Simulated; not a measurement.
# CdSiP2: results and run times by method

The system is a crystal of composition CdSiP2. A run at the HSE06 level (4 atoms, 6×6×4 k mesh) took 2.6 min, on 2 threads of an Arm Neoverse V1.

Cell: 4 atoms, space group P3m1, edges of 3.886, 3.886 and 6.644 Å, angles of 90°, 90° and 120°, 21.72 Å³ per atom. Single points with forces and stress, computed with an electronic-structure code. Settings: no spin polarisation. Hardware for each run: 2 threads of an Arm Neoverse V1.

| Method | Basis | k mesh | Gap (eV) | Pressure (GPa) | Largest force (eV/Å) | Wall time | Notes |
| --- | --- | --- | --- | --- | --- | --- | --- |
| PBE | PAW, 420 eV | 12×12×4 | none | 1.6 | 0.250 | 11 s | also bands on a path |
| r²SCAN | PAW, 500 eV | 6×6×4 | none | 0.2 | 0.184 | 7.0 s |  |
| HSE06 | PAW, 420 eV | 6×6×4 | none | 0.3 | 0.130 | 2.6 min | also bands on a path |
| PBE0 | PAW, 420 eV | 6×6×4 | none | 0.1 | 0.144 | 1.9 min |  |

No ratio to PBE is drawn for r²SCAN, HSE06 or PBE0, since the runs differ in settings.

The starting cell is the same as above. Relaxation of cell and atoms, run with an electronic-structure code. Settings: plane waves to 420 eV with PAW; a 6×6×2 k mesh; no spin polarisation. HSE06 took 2.6 min on 2 threads of an Arm Neoverse V1. Result: relaxed volume 21.90 Å³/atom, no gap.

Starting cell: 4 atoms, space group P3m1, edges of 3.919, 3.919 and 6.677 Å, angles of 90°, 90° and 120°, 22.20 Å³ per atom. Relaxations of cell and atoms, computed with an electronic-structure code. Settings: a 12×12×4 k mesh; no spin polarisation. Hardware for each run: 2 threads of an Arm Neoverse V1.

| Method | Basis | Relaxed volume (Å³/atom) | Gap (eV) | Wall time | Notes |
| --- | --- | --- | --- | --- | --- |
| PBEsol | PAW, 420 eV | 21.29 | none | 39 s | also fields on a grid |
| r²SCAN | PAW, 500 eV | 21.72 | none | 75 s |  |

No ratio is drawn from the two times, since the runs differ in settings.

The HSE06 (single point) run was launched with `dft run input.yaml --threads 2 --pin off --max-ram 2211MiB --backend cpu --events-out ev --progress --plain --runs-dir out`.

Each time is the wall time of a single run on a shared host, where other jobs can slow it. The program was a development build of December 2026, and later builds may differ in speed. The 6×6×2 mesh is coarse, and a denser one would cost more. Results belong to these settings; their convergence is not shown here.
